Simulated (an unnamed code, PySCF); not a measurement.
# How long does RPA@PBE0 take for CH8BN2P?

CH8BN2P (SMILES CNB(N)P) has 13 atoms, and is taken here as neutral and with spin multiplicity 1. A run at the RPA@PBE0/cc-pVQZ level (519 basis functions) finished in 29 s in the unnamed code, on 4 threads of an Arm Neoverse V2.

Neighbour distances include: B–P 1.93 Å, C–N 1.44 Å, B–N 1.40 Å, P–H 1.39 Å. Single points with forces, computed with PySCF 2.14.0. Each run used 1 thread of an Intel Xeon at 2.5 GHz (Skylake/Cascade Lake).

| Method | Basis | Energy (hartree) | Correlation energy (hartree) | HOMO–LUMO gap (eV) | Dipole (D) | Notes |
| --- | --- | --- | --- | --- | --- | --- |
| r²SCAN | 6-311+G** (166 functions) | −518.62896 | – | 5.55 | 2.59 |  |
| HF | def2-SVP (114 functions) | −516.68902 | – | 13.92 | 2.64 |  |
| B3LYP | 6-31G* (95 functions) | −518.69687 | – | 7.36 | 2.85 | Cartesian functions |
| PBE0 | def2-SVP (114 functions) | −518.12607 | – | 7.87 | 2.76 |  |
| MP2 | 6-31G (65 functions) | −517.20771 | −0.41676 | – | – | 9 frozen orbitals |

The geometry is the same as above. Single point, run with the unnamed code. Settings: cc-pVQZ (519 functions). RPA@PBE0 (9 frozen orbitals) took 29 s on 4 threads of an Arm Neoverse V2. Result: energy −518.41410 hartree, correlation energy −1.42128 hartree.

Neighbour distances include: B–P 1.93 Å, C–N 1.44 Å, B–N 1.40 Å, P–H 1.39 Å. TDDFT calculations with polarisability, computed with PySCF 2.14.0 (with in-house routines). Settings: density fitting. Each run used 1 thread of an Arm Neoverse N1.

| Method | Basis | Lowest singlet excitation (eV) | HOMO–LUMO gap (eV) | Notes |
| --- | --- | --- | --- | --- |
| PBE | 6-31++G** (142 functions) | 4.52 | 4.50 | 1 singlet and 5 triplets |
| PBE0 | def2-SVPD (168 functions) | 5.69 | 6.90 | 6 singlets and 2 triplets |

The RPA@PBE0/cc-pVQZ run was launched with `dft run input.yaml --threads 4 --pin off --max-ram 10800MiB --backend cpu --events-out ev --progress --plain --runs-dir out`.

Times are wall-clock times, each measured once on a host shared with other jobs, which makes it rough. The unnamed code was a development build of December 2026, and later builds may differ in speed. Unless noted, its times include a search for a lower state from other starts. Results belong to these settings; their convergence is not shown here.
